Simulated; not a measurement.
# What PBE and HSE06 cost for HgGa2Te4

The system is a crystal of composition HgGa2Te4. A run at the HSE06 level (7 atoms, 4×4×4 k mesh) needed 4.5 min, on 4 threads of an Arm Neoverse V2. Every run below took under five minutes.

Cell: 7 atoms, space group I-4, edges of 7.389 Å, angles of 130.3°, 130.3° and 72.9°, 32.72 Å³ per atom. Single points with forces, stress and bands on a path, computed with an electronic-structure code. Settings: no spin polarisation. Each one ran with 4 threads of an Arm Neoverse V2.

| Method | Basis | k mesh | Gap (eV) | Pressure (GPa) | Largest force (eV/Å) | Wall time | Notes |
| --- | --- | --- | --- | --- | --- | --- | --- |
| PBE | PAW, 420 eV | 6×6×6 | 0.76 | 1.4 | 0.206 | 23 s |  |
| r²SCAN | PAW, 500 eV | 6×6×6 | 1.11 | 0.0 | 0.000 | 37 s | also fields on a grid |
| HSE06 | PAW, 420 eV | 4×4×4 | 1.48 | −0.1 | 0.041 | 4.5 min |  |
| PBE0 | PAW, 420 eV | 4×4×4 | 2.06 | −0.2 | 0.049 | 4.6 min |  |

No ratio to PBE is drawn for r²SCAN, HSE06 or PBE0, since the runs differ in settings.

Starting cell: 7 atoms, space group I-4, edges of 7.307 Å, angles of 130.7°, 130.7° and 72.3°, 31.30 Å³ per atom. Relaxation of cell and atoms, computed with an electronic-structure code. Settings: plane waves to 500 eV with PAW; a 6×6×6 k mesh; no spin polarisation. r²SCAN+rVV10 took 3.6 min on 4 threads of an Arm Neoverse V1. Result: relaxed volume 31.82 Å³/atom, gap 1.15 eV.

The HSE06 run was launched with `dft run input.yaml --threads 4 --pin off --max-ram 5529MiB --backend cpu --events-out ev --progress --plain --runs-dir out`.

Each time is the wall time of a single run on a shared host, where other jobs can slow it. The times of the program are those of a development build of December 2026. Gaps are read on the k mesh, which can miss the band edges. The results hold for the settings shown, and need not be converged.
